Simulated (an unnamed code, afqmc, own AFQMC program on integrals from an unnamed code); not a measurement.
How long does CCSDT(Q) take for Si2H2?

Si2H2 has 4 atoms, and is taken here with a charge of +1 and with spin multiplicity 2. A run at the CCSDT(Q)/cc-pVTZ level (96 basis functions) needed 14 s in the unnamed code, on one NVIDIA H100 GPU and 2 threads of an AMD EPYC 7R13 (Zen 3).

Neighbour distances: Si–Si 2.10 Å, Si–H 1.49 to 1.72 Å. Single points, run with the unnamed code.

Method    Basis                       Energy (hartree)  Correlation energy (hartree)  Wall time  Hardware                                            Notes
PBE       cc-pVTZ (96 functions)      −579.50786        –                             6.5 s      1 × NVIDIA H100 + 2 threads, AMD EPYC 7R13 (Zen 3)  unrestricted
r²SCAN    cc-pVTZ (96 functions)      −579.74779        –                             7.5 s      1 × NVIDIA H100 + 2 threads, AMD EPYC 7R13 (Zen 3)  unrestricted
HF        cc-pVTZ (96 functions)      −578.67410        –                             2.7 s      1 thread, AMD EPYC 7R13 (Zen 3)                     unrestricted
B3LYP     cc-pVTZ (96 functions)      −579.84411        –                             4.2 s      1 × NVIDIA H100 + 2 threads, AMD EPYC 7R13 (Zen 3)  unrestricted
PBE0      cc-pVTZ (96 functions)      −579.55804        –                             6.5 s      1 × NVIDIA H100 + 2 threads, AMD EPYC 7R13 (Zen 3)  unrestricted
ωB97M-V   cc-pVTZ (96 functions)      −579.76012        –                             7.0 s      1 × NVIDIA H100 + 2 threads, AMD EPYC 7R13 (Zen 3)  unrestricted
B2PLYP    cc-pVTZ (96 functions)      −579.56029        –                             7.0 s      1 × NVIDIA H100 + 2 threads, AMD EPYC 7R13 (Zen 3)  10 frozen orbitals; unrestricted
MP2       def2-QZVPP (200 functions)  −578.88131        −0.19795                      20 s       1 thread, Arm Neoverse N1                           10 frozen orbitals; unrestricted
RPA@PBE   cc-pVTZ (96 functions)      −579.03546        −0.38537                      11 s       1 × NVIDIA H100 + 2 threads, AMD EPYC 7R13 (Zen 3)  10 frozen orbitals; unrestricted
CCSD(T)   cc-pVTZ (96 functions)      −578.90433        −0.23021                      9.0 s      1 × NVIDIA H100 + 2 threads, AMD EPYC 7R13 (Zen 3)  10 frozen orbitals; unrestricted
CCSD(T)   def2-QZVPP (200 functions)  −578.92455        −0.24119                      8.5 s      1 × NVIDIA H100 + 2 threads, AMD EPYC 7R13 (Zen 3)  10 frozen orbitals; unrestricted
CCSDT(Q)  cc-pVTZ (96 functions)      −578.90674        −0.23262                      14 s       1 × NVIDIA H100 + 2 threads, AMD EPYC 7R13 (Zen 3)  10 frozen orbitals; unrestricted
CCSDTQ    6-31G (30 functions)        −578.65965        −0.12053                      27 s       1 × NVIDIA H100 + 2 threads, AMD EPYC 7R13 (Zen 3)  10 frozen orbitals; unrestricted
full CI   6-31G (30 functions)        −578.65967        –                             22 s       1 × NVIDIA H100 + 2 threads, AMD EPYC 7R13 (Zen 3)  10 frozen orbitals; restricted open-shell

No ratio to PBE/cc-pVTZ is drawn for the higher levels, because of different hardware or settings or searches for a lower state. CCSDT(Q)/cc-pVTZ lies 2.41 millihartree below CCSD(T)/cc-pVTZ. A busy host probably lengthened several of these runs.

The geometry is the same as above. Single point, computed with afqmc (an in-house AFQMC program). Settings: cc-pVDZ (46 functions); unrestricted; 9 correlated electrons; integrals made beforehand. AFQMC/CISD (phaseless, with the CISD trial state; statistical error 0.35 millihartree) result: energy −578.84591 hartree.

The CCSDT(Q)/cc-pVTZ run was launched with:
    dft run in.yaml --threads 2 --pin off --events-out ev --progress --plain --max-ram 24576MiB --backend cuda --devices 0, --max-vram 18GiB

Each time is the wall time of a single run on a host shared with other jobs, which makes it rough. Other jobs may have used the GPU too. The times of the unnamed code are those of a development build of December 2026. Unless noted, its times include a search for a lower state from other starts. Results belong to these settings; their convergence is not shown here.
